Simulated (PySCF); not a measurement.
# C5H6O2: results and run times by method

C5H6O2 (SMILES CC#CCC(=O)O) has 13 atoms, and is taken here as neutral and with spin multiplicity 1. An NMR calculation at the PBE0/pcSseg-1 level (149 basis functions) finished in 15 s in PySCF, on 1 thread of an Arm Neoverse V2. Every run below took under a minute.

Neighbour distances: C–O 1.20 to 1.34 Å, C–C 1.20 to 1.51 Å, O–H 0.97 Å, C–H 1.09 Å. NMR calculations, computed with PySCF 2.14.0 (with in-house routines). Settings: pcSseg-1 (149 functions); density fitting. Each run used 1 thread of an Arm Neoverse V2.

| Method | Mean C shielding (ppm) | Mean H shielding (ppm) | HOMO–LUMO gap (eV) | Wall time | Notes |
| --- | --- | --- | --- | --- | --- |
| B97-D | 110.5 | 28.35 | 5.36 | 8.5 s | continuum solvent, water |
| PBE0 | 113.0 | 28.59 | 7.66 | 15 s | also field gradients and fields on a grid |

No cost ratio is given, since the runs differ in settings.

Times are wall-clock times, each measured once on a host shared with other jobs, which makes it rough. Results belong to these settings; their convergence is not shown here.
